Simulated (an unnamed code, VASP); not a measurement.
The cost of calculations on MgI2

The system is a slab of composition MgI2. A run at the HSE06 level (3 atoms, 6×6×1 k mesh) took 44 s in the unnamed code, on one NVIDIA H100 GPU and 2 threads of an AMD EPYC 7R13 (Zen 3).

Cell: 3 atoms, edges of 4.086, 4.086 and 30.908 Å, angles of 90°, 90° and 120°. Single points with forces, stress and bands on a path, computed with the unnamed code. Settings: no spin polarisation.

Method  Basis        k mesh   Gap (eV)  Largest force (eV/Å)  Wall time  Hardware
PBE     PAW, 420 eV  12×12×1  2.98      0.064                 12 s       2 threads, AMD EPYC 7R13 (Zen 3)
r²SCAN  PAW, 500 eV  12×12×1  3.56      0.000                 22 s       2 threads, AMD EPYC 7R13 (Zen 3)
HF      PAW, 420 eV  6×6×1    9.45      0.160                 2.2 min    1 × NVIDIA H100 + 2 threads, AMD EPYC 7R13 (Zen 3)
HSE06   PAW, 420 eV  6×6×1    3.88      0.068                 44 s       1 × NVIDIA H100 + 2 threads, AMD EPYC 7R13 (Zen 3)
PBE0    PAW, 420 eV  6×6×1    4.59      0.061                 51 s       1 × NVIDIA H100 + 2 threads, AMD EPYC 7R13 (Zen 3)

No ratio to PBE is drawn for r²SCAN, HSE06 or PBE0, since the runs differ in hardware or settings.

Another structure of this composition, at the start: 3 atoms, edges of 4.207, 4.207 and 30.415 Å, angles of 90°, 90° and 120°. Relaxations of the atoms and part of the cell, computed with the unnamed code. Settings: a 6×6×1 k mesh; no spin polarisation. Each one ran with one NVIDIA H100 GPU and 2 threads of an AMD EPYC 7R13 (Zen 3).

Method  Basis        Gap (eV)  Wall time  Notes
PBEsol  PAW, 420 eV  3.62      8.5 s
r²SCAN  PAW, 500 eV  4.30      16 s       also fields on a grid

No cost ratio is given, since the runs differ in settings.

Cell: 3 atoms, edges of 4.086, 4.086 and 30.908 Å, angles of 90°, 90° and 120°. Single points with forces and stress, computed with VASP 6.6.1. Settings: plane waves to 520 eV with PAW (I, Mg); no spin polarisation.

Method  k mesh   Gap (eV)  Largest force (eV/Å)  Notes
PBE     12×12×1  2.97      0.056
r²SCAN  12×12×1  3.53      0.017                 also fields on a grid
HSE06   6×6×1    3.85      0.088

From PBE to r²SCAN the gap goes from 2.97 to 3.53 eV.

The starting cell is the same as just above. Relaxation of the atoms and part of the cell, computed with the unnamed code. Settings: plane waves to 420 eV with PAW; a 6×6×1 k mesh; no spin polarisation. HSE06 took 2.9 min on one NVIDIA H100 GPU and 2 threads of an AMD EPYC 7R13 (Zen 3). Result: gap 3.89 eV.

Each step of the HSE06 (VASP) run was launched with:
    mpirun -np 1 vasp_std > vasp.out

Times are wall-clock times, each measured once on a shared host, where other jobs can slow it. Other jobs may have used the GPU too. The times of the unnamed code are those of a development build of December 2026. Gaps lie between the cell's highest filled and lowest empty level on the k mesh. The results hold for the settings shown, and need not be converged.
